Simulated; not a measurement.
# Timings for NbIn15O24: PBE, HSE06 and more

The system is a supercell of composition NbIn15O24 with a charge of +2 per cell. A run at the HSE06 level (40 atoms, 1×1×1 shifted k mesh) took 99 s, on 8 threads of an Arm Neoverse N1, building on an earlier run. Every run below took under five minutes.

Cell: 40 atoms, edges of 8.910 Å, angles of 109.5°, 13.61 Å³ per atom. Single points with forces, computed with an electronic-structure code. Settings: a 1×1×1 shifted k mesh; no spin polarisation. Each run used 8 threads of an Arm Neoverse N1.

| Method | Basis | Gap (eV) | Largest force (eV/Å) | Wall time | Notes |
| --- | --- | --- | --- | --- | --- |
| PBE | PAW (an earlier set), 550 eV | 2.96 | 0.024 | 11 s |  |
| r²SCAN | PAW (an earlier set), 500 eV | 3.38 | 0.071 | 14 s |  |
| HSE06 | PAW (an earlier set), 420 eV | 4.39 | 0.243 | 99 s | started from an earlier run; also populations and analysis of states |

No ratio to PBE is drawn for r²SCAN or HSE06, since the runs differ in settings.

The HSE06 run was launched with `dft run input.yaml --threads 8 --pin off --max-ram 18841MiB --backend cpu --events-out ev --progress --plain --runs-dir out`.

Times are wall-clock times, each measured once on a host shared with other jobs, which makes it rough. The times of the program are those of a development build of December 2026. Gaps lie between the cell's highest filled and lowest empty level on the k mesh. The 1×1×1 mesh is coarse, and a denser one would cost more. Results belong to these settings; their convergence is not shown here.
